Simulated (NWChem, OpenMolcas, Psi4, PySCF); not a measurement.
CH6BNO2 at 15 levels of theory: results, times and hardware

CH6BNO2 (SMILES COB(N)O) has 11 atoms, and is taken here as neutral and with spin multiplicity 1. A run at the CCSD(T)/6-31G* level (82 basis functions) finished in 39 s in PySCF, on 1 thread of an Arm Neoverse V1.

Neighbour distances include: C–O 1.40 Å, B–O 1.37 to 1.38 Å, B–N 1.41 Å, O–H 0.96 Å. Single points, run with PySCF 2.14.0. Each run used 1 thread of an Arm Neoverse V1.

Method   Basis                  Energy (hartree)  Correlation energy (hartree)  HOMO–LUMO gap (eV)  Dipole (D)  Wall time  Notes
PBE      6-31G* (82 functions)  −271.55580        –                             7.03                1.74        23 s
SVWN5    6-31G* (82 functions)  −269.69363        –                             6.97                1.80        15 s
TPSS     6-31G* (82 functions)  −271.91723        –                             7.42                1.79        47 s
r²SCAN   6-31G* (82 functions)  −271.73531        –                             8.10                1.83        45 s
HF       3-21G (57 functions)   −268.88240        –                             17.78               2.47        0.97 s
B3LYP    6-31G* (82 functions)  −271.89229        –                             8.94                1.84        23 s
M06-2X   6-31G* (82 functions)  −271.77925        –                             11.98               1.91        42 s
PBE0     6-31G* (82 functions)  −271.58008        –                             9.64                1.88        23 s
B2PLYP   6-31G* (82 functions)  −271.61081        –                             –                   –           22 s       5 frozen orbitals
MP2      6-31G* (82 functions)  −271.06744        −0.71301                      –                   –           2.1 s      5 frozen orbitals
CCSD(T)  6-31G* (82 functions)  −271.12164        −0.76721                      –                   –           39 s       5 frozen orbitals

With matching settings and hardware, PBE0/6-31G* took about as long as PBE/6-31G*, B2PLYP/6-31G* about as long and CCSD(T)/6-31G* about 1.7 times as long. No ratio to PBE/6-31G* is drawn for MP2/6-31G*, since the runs differ in settings. MP2/6-31G* gives 93 % of the correlation energy of CCSD(T)/6-31G*.

The geometry is the same as above. Single points, computed with Psi4 1.11. Settings: 6-31G* (82 functions).

Method      Energy (hartree)  Correlation energy (hartree)  HOMO–LUMO gap (eV)  Dipole (D)  Hardware                                             Notes
PBE         −271.55580        –                             7.03                1.74        1 thread, Intel Xeon Platinum 8259CL (Cascade Lake)
HF          −270.35442        –                             17.01               2.11        1 thread, Intel Xeon Platinum 8259CL (Cascade Lake)
ωB97M-V     −271.78646        –                             13.93               1.87        1 thread, AMD EPYC 9R45 (Zen 5)
DSD-PBEP86  −271.32592        –                             –                   –           1 thread, Intel Xeon Platinum 8259CL (Cascade Lake)  5 frozen orbitals; density fitting for correlation
MP2         −271.06744        −0.71301                      –                   –           1 thread, Intel Xeon Platinum 8259CL (Cascade Lake)  5 frozen orbitals
MP3         −271.09322        −0.73879                      –                   –           1 thread, Intel Xeon Platinum 8259CL (Cascade Lake)  5 frozen orbitals
CCSD        −271.10492        −0.75050                      –                   –           1 thread, Intel Xeon Platinum 8259CL (Cascade Lake)  5 frozen orbitals

MP2 gives 95 % of the correlation energy of CCSD.

The geometry is the same as above. Single points, computed with OpenMolcas 26.06. Settings: 6-31G* (82 functions). Hardware for each run: 1 thread of an Intel Xeon 6975P-C (Granite Rapids).

Method   Energy (hartree)  Correlation energy (hartree)  HOMO–LUMO gap (eV)  Dipole (D)  Notes
PBE      −271.55580        –                             7.03                1.74        also forces
r²SCAN   −271.73530        –                             8.10                1.83        also forces
HF       −270.35442        –                             17.01               2.11        also forces
B3LYP    −271.89229        –                             8.94                1.84        also forces
B2PLYP   −271.61081        –                             –                   –           5 frozen orbitals
MP2      −271.06744        −0.71301                      –                   –           5 frozen orbitals
CCSD(T)  −271.12164        −0.76721                      –                   –           5 frozen orbitals

MP2 gives 93 % of the correlation energy of CCSD(T).

The geometry is the same as above. Single points, computed with NWChem 7.3.0. Settings: 6-31G* (82 functions). Hardware for each run: 1 thread of an AMD EPYC 9R45 (Zen 5).

Method   Energy (hartree)  Correlation energy (hartree)  HOMO–LUMO gap (eV)  Dipole (D)  Notes
PBE      −271.55580        –                             7.03                1.74        also forces
HF       −270.35442        –                             17.01               2.11        also forces
B3LYP    −271.89229        –                             8.94                1.84        also forces
MP2      −271.06744        −0.71301                      –                   –           5 frozen orbitals; also forces
CCSD(T)  −271.12164        −0.76721                      –                   –           5 frozen orbitals

On like hardware and at like settings, B3LYP took about as long as PBE. No ratio to PBE is drawn for MP2 or CCSD(T), since the runs differ in settings. MP2 gives 93 % of the correlation energy of CCSD(T).

The CCSD(T)/6-31G* (PySCF) run was launched with:
    OMP_NUM_THREADS=1 python input.py

Times are wall-clock times, each measured once on a host shared with other jobs, which makes it rough. The results hold for the settings shown, and need not be converged.
